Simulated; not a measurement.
# Timings for ReCl3: PBE, r²SCAN and more

The system is a periodic cell of composition ReCl3. A relaxation of cell and atoms at the r²SCAN level (24 atoms, 6×6×6 k mesh) took 5.5 min, on 8 threads of an Intel Xeon Platinum 8259CL (Cascade Lake). Every run below took under ten minutes.

Starting cell: 24 atoms, space group R-3m, edges of 9.341 Å, angles of 66.9°, 27.55 Å³ per atom. Relaxations of cell and atoms, computed with an electronic-structure code. Settings: a 6×6×6 k mesh; no spin polarisation.

| Method | Basis | Relaxed volume (Å³/atom) | Gap (eV) | Wall time | Hardware | Notes |
| --- | --- | --- | --- | --- | --- | --- |
| PBE | PAW (an earlier set), 420 eV | 31.96 | 1.09 | 4.3 min | 8 threads, Intel Xeon 6975P-C (Granite Rapids) |  |
| PBEsol | PAW (an earlier set), 420 eV | 28.51 | 1.06 | 2.8 min | 8 threads, Intel Xeon 6975P-C (Granite Rapids) |  |
| r²SCAN | PAW (an earlier set), 500 eV | 27.67 | 1.11 | 5.5 min | 8 threads, Intel Xeon Platinum 8259CL (Cascade Lake) | also fields on a grid |

No ratio to PBE is drawn for r²SCAN, since the runs differ in hardware and settings.

The r²SCAN run was launched with `dft run input.yaml --threads 8 --pin off --max-ram 22528MiB --backend cpu --events-out ev --progress --plain --runs-dir out`.

Each time is the wall time of a single run on a host shared with other jobs, which makes it rough. The program was a development build of December 2026, and later builds may differ in speed. Gaps are read on the k mesh, which can miss the band edges. The results hold for the settings shown, and need not be converged.
